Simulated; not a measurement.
AlSiH4O2Cl: results and run times by method

AlSiH4O2Cl (SMILES [OH][Al]([Cl])[O][SiH3]) has 9 atoms, and is taken here as neutral and with spin multiplicity 1. A run at the CCSD(T)/def2-TZVPP level (244 basis functions) took 99 s, on 4 threads of an Arm Neoverse V1. Every run below took under five minutes.

Neighbour distances include: Al–Cl 2.08 Å, Si–O 1.63 Å, Al–O 1.67 to 1.68 Å, Si–H 1.49 Å. Single points, computed with an electronic-structure code. Each run used 4 threads of an Arm Neoverse V1.

Method     Basis                       Energy (hartree)  Correlation energy (hartree)  HOMO–LUMO gap (eV)  Dipole (D)  Wall time  Notes
BLYP-D4    def2-TZVPP (244 functions)  −1145.29640       –                             5.64                –           1.9 s
revPBE-D4  def2-TZVPP (244 functions)  −1145.06627       –                             5.78                –           1.9 s
B97M-V     def2-TZVPP (244 functions)  −1145.01311       –                             6.29                –           7.0 s
r²SCAN-D4  def2-TZVPP (244 functions)  −1145.15758       –                             6.51                1.96        4.5 s      also forces
HSE06-D4   def2-TZVPP (244 functions)  −1144.73415       –                             7.22                –           3.2 s
PBE0-D4    def2-TZVPP (244 functions)  −1144.76173       –                             8.00                –           2.9 s
ωB97X-V    def2-TZVPP (244 functions)  −1145.10497       –                             12.40               –           7.5 s
B2PLYP     def2-TZVPP (244 functions)  −1144.85482       –                             –                   –           4.6 s      17 frozen orbitals
MP2        def2-QZVPP (444 functions)  −1143.73009       −0.93155                      –                   –           16 s       17 frozen orbitals
RPA@PBE    def2-TZVPP (244 functions)  −1144.08810       −1.39175                      –                   –           4.2 s      17 frozen orbitals
CCSD(T)    def2-TZVPP (244 functions)  −1143.68999       −0.92880                      –                   –           99 s       17 frozen orbitals

At the same numerical settings on the same kind of machine, B2PLYP/def2-TZVPP took about 2.4 times as long as BLYP-D4/def2-TZVPP, RPA@PBE/def2-TZVPP about 2.2 times and CCSD(T)/def2-TZVPP about 52 times. No ratio to BLYP-D4/def2-TZVPP is drawn for r²SCAN-D4/def2-TZVPP or MP2/def2-QZVPP, since the runs differ in settings.

Neighbour distances at the start include: Al–Cl 2.23 Å, Si–O 1.68 Å, Al–O 1.78 Å, Si–H 1.46 Å. Geometry optimisations, computed with an electronic-structure code.

Method    Basis                  Energy (hartree)  Dipole (D)  Wall time  Hardware
BLYP-D4   6-31G (65 functions)   −1144.98683       3.89        24 s       1 thread, AMD EPYC 9R45 (Zen 5)
r²SCAN    STO-3G (41 functions)  −1131.66795       1.35        54 s       1 thread, Arm Neoverse V2
B3LYP-D4  STO-3G (41 functions)  −1131.77987       1.36        45 s       1 thread, Arm Neoverse V2

No ratio to BLYP-D4/6-31G is drawn for r²SCAN/STO-3G or B3LYP-D4/STO-3G, since the runs differ in hardware and settings.

The CCSD(T)/def2-TZVPP run was launched with:
    dft run in.yaml --threads 4 --pin off --events-out ev --progress --plain --max-ram 10444MiB

Times are wall-clock times, each measured once on a host shared with other jobs, which makes it rough. The times of the program are those of a development build of December 2026. Unless noted, its times include a search for a lower state from other starts. The results hold for the settings shown, and need not be converged.
